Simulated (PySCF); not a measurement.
# What X3LYP and PBE0 cost for C2H8FGaS

C2H8FGaS (SMILES C[S+]([GaH3-])CF) has 13 atoms, and is taken here as neutral and with spin multiplicity 1. An NMR calculation at the PBE0/pcSseg-1 level (156 basis functions) finished in 35 s in PySCF, on 1 thread of an Arm Neoverse N1.

Neighbour distances include: Ga–S 2.56 Å, C–S 1.81 to 1.82 Å, C–F 1.37 Å, Ga–H 1.54 to 1.56 Å. NMR calculations with field gradients, run with PySCF 2.14.0 (with in-house routines). Settings: density fitting. Each run used 1 thread of an Arm Neoverse N1.
- PBE0 (pcSseg-1, 156 functions; also fields on a grid): 35 s; mean C shielding 128.5 ppm, mean H shielding 27.68 ppm, HOMO–LUMO gap 7.28 eV
- X3LYP (aug-pcSseg-1, 233 functions): 52 s; mean C shielding 121.8 ppm, mean H shielding 27.63 ppm, HOMO–LUMO gap 6.48 eV

No cost ratio is given, since the runs differ in settings.

Each time is the wall time of a single run on a shared host, where other jobs can slow it. The results hold for the settings shown, and need not be converged.
